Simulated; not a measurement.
# What PBE and r²SCAN cost for BaC6

The system is a crystal of composition BaC6. A run at the r²SCAN level (7 atoms, 12×12×8 k mesh) took 33 s, on 4 threads of an Arm Neoverse V1.

Cell: 7 atoms, space group P6/mmm, edges of 4.330, 4.330 and 5.389 Å, angles of 90°, 90° and 120°, 12.50 Å³ per atom. Single points with forces and stress, computed with an electronic-structure code. Settings: no spin polarisation. Each run used 4 threads of an Arm Neoverse V1.

| Method | Basis | k mesh | Gap (eV) | Pressure (GPa) | Largest force (eV/Å) | Wall time | Notes |
| --- | --- | --- | --- | --- | --- | --- | --- |
| PBE | PAW, 420 eV | 6×6×4 | none | 0.2 | 0.027 | 1.0 s |  |
| r²SCAN | PAW, 500 eV | 12×12×8 | none | −2.1 | 0.008 | 33 s | also bands on a path, DOS, Bader charges, populations and fields on a grid |

No cost ratio is given, since the runs differ in settings.

The r²SCAN run was launched with `dft run input.yaml --threads 4 --pin off --max-ram 8192MiB --backend cpu --events-out ev --progress --plain --runs-dir out`.

Each time is the wall time of a single run on a shared host, where other jobs can slow it. The program was a development build of December 2026, and later builds may differ in speed. The results hold for the settings shown, and need not be converged.
